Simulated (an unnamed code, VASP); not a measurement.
# CCl2F2 at 2 levels of theory: results, times and hardware

The system is a crystal of composition CCl2F2. A relaxation of cell and atoms at the r²SCAN+rVV10 level (5 atoms, 6×6×4 k mesh) needed 4.0 min in the unnamed code, on 2 threads of an Intel Xeon 6975P-C (Granite Rapids).

Starting cell: 5 atoms, space group C2, edges of 5.301, 5.301 and 6.584 Å, angles of 101.2°, 101.2° and 58.6°, 30.77 Å³ per atom. Relaxation of cell and atoms, run with the unnamed code. Settings: plane waves to 500 eV with PAW; a 6×6×4 k mesh; no spin polarisation. r²SCAN+rVV10 took 4.0 min on 2 threads of an Intel Xeon 6975P-C (Granite Rapids). Result: relaxed volume 19.85 Å³/atom, gap 6.18 eV.

The cell is the same as at the start above. Single point with forces and stress, run with VASP 6.6.1. Settings: plane waves to 520 eV with PAW (C, Cl, F); a 6×6×4 k mesh; no spin polarisation; PBEsol with 1 MPI rank on an Intel Xeon 6975P-C (Granite Rapids). Result: gap 5.66 eV, pressure 0.2 GPa, largest force 0.713 eV/Å.

The forces show that the atoms are well away from equilibrium.

The r²SCAN+rVV10 run was launched with `dft run input.yaml --threads 2 --pin off --max-ram 2211MiB --backend cpu --events-out ev --progress --plain --runs-dir out`.

Times are wall-clock times, each measured once on a shared host, where other jobs can slow it. The unnamed code was a development build of December 2026, and later builds may differ in speed. Gaps are read on the k mesh, which can miss the band edges. The results hold for the settings shown, and need not be converged.
